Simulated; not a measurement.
# How long does HSE06 take for C5H8CuNS?

C5H8CuNS has 16 atoms, and is taken here with a charge of +1 and with spin multiplicity 2. A run at the HSE06-D4/def2-TZVP level (316 basis functions) needed 31 s, on 4 threads of an Arm Neoverse V2, building on an earlier run. Every run below took under five minutes.

Neighbour distances include: Cu–S 2.22 Å, Cu–C 1.84 Å, C–S 1.86 to 1.88 Å, C–N 1.18 Å. Single points, computed with an electronic-structure code. Settings: def2-TZVP (316 functions); unrestricted; no search from other starts. Each run used 4 threads of an Arm Neoverse V2.
- PBE-D4 (started from an earlier run): 13 s; energy −2287.90913 hartree
- HSE06-D4 (started from an earlier run): 31 s; energy −2287.92123 hartree
- PBE0-D4: 2.2 min; energy −2287.94592 hartree

No ratio to PBE-D4 is drawn for HSE06-D4 or PBE0-D4, because of different settings or a start from an earlier run.

The HSE06-D4 run was launched with `dft run in.yaml --threads 4 --pin off --events-out ev --progress --plain --max-ram 4787MiB`.

Each time is the wall time of a single run on a shared host, where other jobs can slow it. The times of the program are those of a development build of December 2026. The results hold for the settings shown, and need not be converged.
